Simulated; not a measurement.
# What r²SCAN and CCSD(T) cost for CH4Ga2

CH4Ga2 has 7 atoms, and is taken here as neutral and with spin multiplicity 1. A run at the CCSD(T)/def2-TZVP level (151 basis functions) took 15 s, on 2 threads of an Intel Xeon 6975P-C (Granite Rapids).

Neighbour distances: Ga–Ga 2.64 Å, Ga–C 2.02 Å, C–H 1.11 Å. No bond of normal length joins CH3Ga2 and H, which come within 1.92 Å. Single points, run with an electronic-structure code. Each run used 2 threads of an Intel Xeon 6975P-C (Granite Rapids).

| Method | Basis | Energy (hartree) | Correlation energy (hartree) | HOMO–LUMO gap (eV) | Dipole (D) | Wall time | Notes |
| --- | --- | --- | --- | --- | --- | --- | --- |
| PBE0 | def2-TZVPD (181 functions) | −3889.64615 | – | 3.07 | 0.42 | 3.9 s | also forces |
| CCSD(T) | def2-TZVP (151 functions) | −3887.31754 | −0.64855 | – | – | 15 s | 19 frozen orbitals |

No ratio is drawn from the two times, since the runs differ in settings.

Another geometry was used too. Neighbour distances: Ga–Ga 3.01 Å, Ga–C 2.15 Å, C–H 1.10 Å. No bond of normal length joins CH3Ga2 and H, which come within 2.00 Å. Single point, computed with an electronic-structure code. Settings: def2-SVP (98 functions); no search from other starts. r²SCAN-D4 took 0.83 s on 2 threads of an Intel Xeon 6975P-C (Granite Rapids). Result: energy −3889.59408 hartree, HOMO–LUMO gap 2.39 eV.

The CCSD(T)/def2-TZVP run was launched with `dft run input.yaml --threads 2 --pin off --max-ram 4350MiB --events-out events.jsonl --progress --plain --runs-dir runs`.

Each time is the wall time of a single run on a shared host, where other jobs can slow it. The times of the program are those of a development build of December 2026. Unless noted, its times include a search for a lower state from other starts. Results belong to these settings; their convergence is not shown here.
